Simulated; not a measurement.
# AuAgO2: results and run times by method

The system is a crystal of composition AuAgO2. A relaxation of cell and atoms at the r²SCAN+rVV10 level (8 atoms, 6×6×6 k mesh) took 64 s, on 4 threads of an Arm Neoverse V1. Every run below took under ten minutes.

Starting cell: 8 atoms, space group I-42d, edges of 5.115 Å, angles of 109.8°, 109.8° and 108.9°, 12.87 Å³ per atom. Relaxation of cell and atoms, run with an electronic-structure code. Settings: plane waves to 500 eV with PAW; a 6×6×6 k mesh; no spin polarisation. r²SCAN+rVV10 took 64 s on 4 threads of an Arm Neoverse V1. Result: relaxed volume 12.94 Å³/atom, no gap.

Starting cell: 8 atoms, space group P1, edges of 5.154, 5.141 and 5.119 Å, angles of 108.5°, 109.7° and 109.2°, 13.22 Å³ per atom. Relaxation of cell and atoms, computed with an electronic-structure code. Settings: plane waves to 420 eV with PAW; a 4×4×4 k mesh; no spin polarisation. PBEsol took 5.0 min on 4 threads of an Arm Neoverse V1. Result: relaxed volume 14.18 Å³/atom, no gap.

The r²SCAN+rVV10 run was launched with `dft run input.yaml --threads 4 --pin off --max-ram 4608MiB --backend cpu --events-out ev --progress --plain --runs-dir out`.

Each time is the wall time of a single run on a shared host, where other jobs can slow it. The times of the program are those of a development build of December 2026. Results belong to these settings; their convergence is not shown here.
